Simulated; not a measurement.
# BaTl4 at 2 levels of theory: results, times and hardware

The system is a crystal of composition BaTl4. A relaxation of cell and atoms at the r²SCAN level (10 atoms, 5×5×3 k mesh) finished in 43 s, on 4 threads of an AMD EPYC 9R45 (Zen 5). Every run below took under ten minutes.

Starting cell: 10 atoms, space group C2/m, edges of 6.756, 6.756 and 10.383 Å, angles of 113.7°, 113.7° and 46.7°, 30.98 Å³ per atom. Relaxations of cell and atoms, computed with an electronic-structure code. Settings: no spin polarisation.
- PBE (plane waves to 420 eV with PAW; 8×8×4 mesh; also fields on a grid): 5.6 min on 4 threads of an AMD EPYC 7R43 (Zen 3); relaxed volume 33.81 Å³/atom, no gap
- r²SCAN (plane waves to 500 eV with PAW (an earlier set); 5×5×3 mesh): 43 s on 4 threads of an AMD EPYC 9R45 (Zen 5); relaxed volume 32.48 Å³/atom, no gap

No ratio is drawn from the two times, since the runs differ in hardware and settings.

The r²SCAN run was launched with `dft run input.yaml --threads 4 --pin off --max-ram 10240MiB --backend cpu --events-out ev --progress --plain --runs-dir out`.

Each time is the wall time of a single run on a shared host, where other jobs can slow it. The times of the program are those of a development build of December 2026. The results hold for the settings shown, and need not be converged.
